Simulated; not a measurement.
# Timings for SnSiNH6F: r²SCAN and PBE0

SnSiNH6F (SMILES N[SiH](F)[SnH3]) has 10 atoms, and is taken here as neutral and with spin multiplicity 3, which need not be its ground state. A run at the PBE0/def2-TZVPD level (230 basis functions) needed 22 s, on 2 threads of an Intel Xeon Platinum 8375C (Ice Lake). Every run below took under a minute.

Neighbour distances include: Sn–Si 2.56 Å, Si–F 1.64 Å, Si–N 1.71 Å, Sn–H 1.71 to 1.72 Å. Single point, run with an electronic-structure code. Settings: def2-TZVPD (230 functions); unrestricted; core potential. PBE0 took 22 s on 2 threads of an Intel Xeon Platinum 8375C (Ice Lake). Result: energy −661.67478 hartree.

Another geometry was used too. Neighbour distances include: Sn–Si 2.52 Å, Si–F 1.60 Å, Si–N 1.70 Å, Sn–H 1.67 Å. Single point, run with an electronic-structure code. Settings: def2-SVP (102 functions); unrestricted; no search from other starts; core potential. r²SCAN-D4 took 2.9 s on 2 threads of an Intel Xeon Platinum 8375C (Ice Lake). Result: energy −661.63342 hartree.

The PBE0/def2-TZVPD run was launched with `dft run input.yaml --threads 2 --pin off --max-ram 4350MiB --events-out events.jsonl --progress --plain --runs-dir runs`.

Each time is the wall time of a single run on a host shared with other jobs, which makes it rough. The program was a development build of December 2026, and later builds may differ in speed. Unless noted, its times include a search for a lower state from other starts. Results belong to these settings; their convergence is not shown here.
